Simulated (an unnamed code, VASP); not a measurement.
# Timings for BAs: PBE, HSE06 and more

The system is a crystal of composition BAs. A run at the HSE06 level (2 atoms, 6×6×6 k mesh) needed 22 min in VASP, with 1 MPI rank on an Intel Xeon Platinum 8259CL (Cascade Lake).

Cell: 2 atoms, space group Fm-3m, edges of 3.260 Å, angles of 60°, 12.25 Å³ per atom. Single points, computed with VASP 6.6.1. Settings: no spin polarisation.

| Method | Basis | k mesh | Gap (eV) | Pressure (GPa) | Wall time | Hardware |
| --- | --- | --- | --- | --- | --- | --- |
| PBE | PAW (As, B), 520 eV | 6×6×6 | none | 0.7 | 3.8 s | 1 MPI rank, Intel Xeon 6975P-C (Granite Rapids) |
| r²SCAN | PAW (As, B), 550 eV | 8×8×8 | none | 0.1 | 63 s | 1 MPI rank, Intel Xeon Platinum 8259CL (Cascade Lake) |
| HSE06 | PAW (As, B), 520 eV | 6×6×6 | none | −3.1 | 22 min | 1 MPI rank, Intel Xeon Platinum 8259CL (Cascade Lake) |

No ratio to PBE is drawn for r²SCAN or HSE06, since the runs differ in hardware or settings. The times of r²SCAN and HSE06 include a first step with PBE, which took 16 s and 8.2 s.

Starting cell: 2 atoms, space group Fm-3m, edges of 3.047 Å, angles of 60°, 10.00 Å³ per atom. Relaxations of cell and atoms, computed with the unnamed code. Settings: no spin polarisation. Each one ran with 1 thread of an Arm Neoverse V1.

| Method | Basis | k mesh | Relaxed volume (Å³/atom) | Gap (eV) |
| --- | --- | --- | --- | --- |
| PBEsol | PAW, 420 eV | 17×17×17 | 11.92 | none |
| r²SCAN | PAW, 500 eV | 15×15×15 | 12.19 | none |

Each step of the HSE06 run was launched with `mpirun -np 1 vasp_std > vasp.out`.

Times are wall-clock times, each measured once on a host shared with other jobs, which makes it rough. Results belong to these settings; their convergence is not shown here.
